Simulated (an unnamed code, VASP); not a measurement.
# Timings for SrWO4: r²SCAN

The system is a crystal of composition SrWO4. A relaxation of cell and atoms at the r²SCAN+rVV10 level (6 atoms, 6×8×4 k mesh) needed 2.7 min in the unnamed code, on 2 threads of an Arm Neoverse V1.

Starting cell: 6 atoms, space group P2/m, edges of 5.020, 3.111 and 6.203 Å, angles of 90°, 103.8° and 90°, 15.68 Å³ per atom. Relaxation of cell and atoms, run with the unnamed code. Settings: plane waves to 500 eV with PAW; a 6×8×4 k mesh; no spin polarisation. r²SCAN+rVV10 took 2.7 min on 2 threads of an Arm Neoverse V1. Result: relaxed volume 14.12 Å³/atom, gap 2.16 eV.

The cell is the same as at the start above. Single point with forces and stress, computed with VASP 6.6.1. Settings: plane waves to 600 eV with PAW (O, Sr_sv, W_sv); a 4×6×4 k mesh; no spin polarisation; PBEsol. Result: gap 1.93 eV, pressure 1.3 GPa, largest force 0.221 eV/Å.

The r²SCAN+rVV10 run was launched with `dft run input.yaml --threads 2 --pin off --max-ram 2211MiB --backend cpu --events-out ev --progress --plain --runs-dir out`.

Each time is the wall time of a single run on a host shared with other jobs, which makes it rough. The unnamed code was a development build of December 2026, and later builds may differ in speed. Gaps are read on the k mesh, which can miss the band edges. Results belong to these settings; their convergence is not shown here.
